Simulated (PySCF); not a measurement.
# The cost of calculations on C4H9NSi2

C4H9NSi2 has 16 atoms, and is taken here as neutral and with spin multiplicity 1. An NMR calculation at the PBE0/pcSseg-1 level (178 basis functions) finished in 41 s in PySCF, on 1 thread of an Intel Xeon at 2.7 GHz.

Neighbour distances include: Si–Si 2.62 Å, Si–C 1.89 to 1.91 Å, C–N 1.16 Å, C–C 1.45 Å. NMR calculations, computed with PySCF 2.14.0 (with in-house routines). Settings: pcSseg-1 (178 functions); density fitting. Hardware for each run: 1 thread of an Intel Xeon at 2.7 GHz.
- PBE0 (continuum solvent, chloroform): 41 s; mean C shielding 154.1 ppm, mean H shielding 28.87 ppm, HOMO–LUMO gap 8.05 eV
- mPW1PW91: 39 s; mean C shielding 154.5 ppm, mean H shielding 29.06 ppm, HOMO–LUMO gap 8.14 eV

No ratio is drawn from the two times, since the runs differ in settings.

Each time is the wall time of a single run on a shared host, where other jobs can slow it. The results hold for the settings shown, and need not be converged.
